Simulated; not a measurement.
# The cost of calculations on B2SiNH3

B2SiNH3 has 7 atoms, and is taken here as neutral and with spin multiplicity 1. A run at the r²SCAN-D4/def2-SVP level (75 basis functions) needed 2.2 s, on 1 thread of an Arm Neoverse V1. Every run below took under ten seconds.

Neighbour distances include: Si–N 1.78 Å, B–Si 1.96 Å, B–N 1.43 Å, B–B 1.59 Å. Single points, run with an electronic-structure code. Hardware for each run: 1 thread of an Arm Neoverse V1.
- r²SCAN-D4 (def2-SVP, 75 functions; no search from other starts): 2.2 s; energy −395.42746 hartree
- HF (STO-3G, 27 functions): 0.16 s; energy −389.78767 hartree

No ratio is drawn from the two times, since the runs differ in settings.

The r²SCAN-D4/def2-SVP run was launched with `dft run input.yaml --threads 1 --pin off --max-ram 2610MiB --events-out events.jsonl --progress --plain --runs-dir runs`.

Each time is the wall time of a single run on a host shared with other jobs, which makes it rough. The times of the program are those of a development build of December 2026. Unless noted, its times include a search for a lower state from other starts. Results belong to these settings; their convergence is not shown here.
